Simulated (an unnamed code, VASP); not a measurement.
# Zn5SeS4: results and run times by method

The system is a crystal of composition Zn5SeS4. A relaxation of cell and atoms at the r²SCAN+rVV10 level (10 atoms, 8×8×2 k mesh) finished in 5.1 min in the unnamed code, on 4 threads of an Intel Xeon at 2.5 GHz (Skylake/Cascade Lake).

Starting cell: 10 atoms, space group P4/mmm, edges of 3.388, 3.388 and 17.960 Å, angles of 90°, 20.61 Å³ per atom. Relaxation of cell and atoms, run with the unnamed code. Further output: fields on a grid. Settings: plane waves to 500 eV with PAW; an 8×8×2 k mesh; no spin polarisation. r²SCAN+rVV10 took 5.1 min on 4 threads of an Intel Xeon at 2.5 GHz (Skylake/Cascade Lake). Result: relaxed volume 20.58 Å³/atom, no gap.

The cell is the same as at the start above. Single point with forces and stress, run with VASP 6.6.1. Settings: plane waves to 500 eV with PAW (S, Se, Zn); a 6×6×2 k mesh; no spin polarisation; PBEsol. Result: no gap, pressure 0.2 GPa, largest force 0.010 eV/Å.

A busy host probably lengthened the run of PBEsol.

The r²SCAN+rVV10 run was launched with `dft run input.yaml --threads 4 --pin off --max-ram 4608MiB --backend cpu --events-out ev --progress --plain --runs-dir out`.

Each time is the wall time of a single run on a host shared with other jobs, which makes it rough. The unnamed code was a development build of December 2026, and later builds may differ in speed. The results hold for the settings shown, and need not be converged.
